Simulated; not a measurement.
# CuAl2 at 3 levels of theory: results, times and hardware

The system is a periodic cell of composition CuAl2. A run at the r²SCAN level (24 atoms, 2×2×2 k mesh) finished in 3.6 s, on 8 threads of an Intel Xeon 6975P-C (Granite Rapids).

Cell: 24 atoms, space group I4/mcm, edges of 7.777, 7.777 and 8.556 Å, angles of 56.6°, 56.6° and 66.7°, 14.90 Å³ per atom. Single points with forces and stress, computed with an electronic-structure code. Settings: a 2×2×2 k mesh; no spin polarisation. Each one ran with 8 threads of an Intel Xeon 6975P-C (Granite Rapids).

| Method | Basis | Gap (eV) | Pressure (GPa) | Largest force (eV/Å) | Wall time |
| --- | --- | --- | --- | --- | --- |
| PBE | PAW (an earlier set), 420 eV | none | −0.2 | 0.088 | 0.98 s |
| PBEsol | PAW (an earlier set), 420 eV | none | −3.4 | 0.153 | 1.6 s |
| r²SCAN | PAW (an earlier set), 500 eV | none | −3.7 | 0.139 | 3.6 s |

No ratio to PBE is drawn for r²SCAN, since the runs differ in settings.

The r²SCAN run was launched with `dft run input.yaml --threads 8 --pin off --max-ram 18841MiB --backend cpu --events-out ev --progress --plain --runs-dir out`.

Times are wall-clock times, each measured once on a host shared with other jobs, which makes it rough. The program was a development build of December 2026, and later builds may differ in speed. The 2×2×2 mesh is coarse, and a denser one would cost more. Results belong to these settings; their convergence is not shown here.
